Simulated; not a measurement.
# Ge4SiH12: results and run times by method

Ge4SiH12 has 17 atoms, and is taken here as neutral and with spin multiplicity 1. A run at the RPA@PBE/def2-TZVP level (301 basis functions) finished in 15 s, on 4 threads of an Arm Neoverse V2, building on an earlier run.

Neighbour distances: Ge–Ge 2.44 Å, Ge–Si 2.39 to 2.40 Å, Ge–H 1.55 to 1.56 Å, Si–H 1.51 Å. Single points, computed with an electronic-structure code. Settings: no search from other starts. Hardware for each run: 4 threads of an Arm Neoverse V2.

| Method | Basis | Energy (hartree) | Correlation energy (hartree) | HOMO–LUMO gap (eV) | Dipole (D) | Wall time | Notes |
| --- | --- | --- | --- | --- | --- | --- | --- |
| PBE-D4 | def2-TZVP (301 functions) | −8603.32220 | – | 5.55 | 0.14 | 7.0 s | started from an earlier run; also forces |
| r²SCAN-D4 | def2-TZVP (301 functions) | −8604.68241 | – | 6.05 | – | 11 s | started from an earlier run |
| HF | STO-3G (93 functions) | −8499.72147 | – | 17.33 | – | 0.75 s |  |
| LC-ωPBE | def2-TZVP (301 functions) | −8603.56873 | – | 11.81 | – | 9.0 s | started from an earlier run |
| PBE0-D4 | def2-TZVP (301 functions) | −8603.58227 | – | 7.34 | – | 15 s | started from an earlier run |
| ωB97M-V | def2-TZVP (301 functions) | −8604.21121 | – | 10.93 | – | 33 s | started from an earlier run |
| MP2 | def2-TZVP (301 functions) | −8598.54985 | −1.14415 | – | – | 13 s | 41 frozen orbitals; started from an earlier run |
| RPA@PBE | def2-TZVP (301 functions) | −8599.18406 | −1.90772 | – | – | 15 s | 41 frozen orbitals; started from an earlier run |

No ratio to PBE-D4/def2-TZVP is drawn for the higher levels, since the runs differ in settings.

The RPA@PBE/def2-TZVP run was launched with `dft run in.yaml --threads 4 --pin off --events-out ev --progress --plain --max-ram 4787MiB`.

Times are wall-clock times, each measured once on a shared host, where other jobs can slow it. The times of the program are those of a development build of December 2026. The results hold for the settings shown, and need not be converged.
